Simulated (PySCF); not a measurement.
# C5H9NOS: results and run times by method

C5H9NOS (SMILES NC1C=CS(=O)CC1) has 17 atoms, and is taken here as neutral and with spin multiplicity 1. An NMR calculation at the PBE0/pcSseg-1 level (188 basis functions) finished in 67 s in PySCF, on 1 thread of an Arm Neoverse N1. Every run below took under five minutes.

Neighbour distances include: S–O 1.46 Å, C–S 1.81 to 1.85 Å, C–N 1.46 Å, C–C 1.32 to 1.54 Å. NMR calculations, computed with PySCF 2.14.0 (with in-house routines). Settings: density fitting. Each run used 1 thread of an Arm Neoverse N1.

| Method | Basis | Mean C shielding (ppm) | Mean H shielding (ppm) | HOMO–LUMO gap (eV) | Wall time | Notes |
| --- | --- | --- | --- | --- | --- | --- |
| B97-2 | 6-31G* (134 functions) | 115.6 | 29.64 | 5.76 | 26 s |  |
| PBE0 | pcSseg-1 (188 functions) | 98.0 | 28.70 | 5.94 | 67 s | also field gradients and fields on a grid |

No ratio is drawn from the two times, since the runs differ in settings.

Each time is the wall time of a single run on a shared host, where other jobs can slow it. Results belong to these settings; their convergence is not shown here.
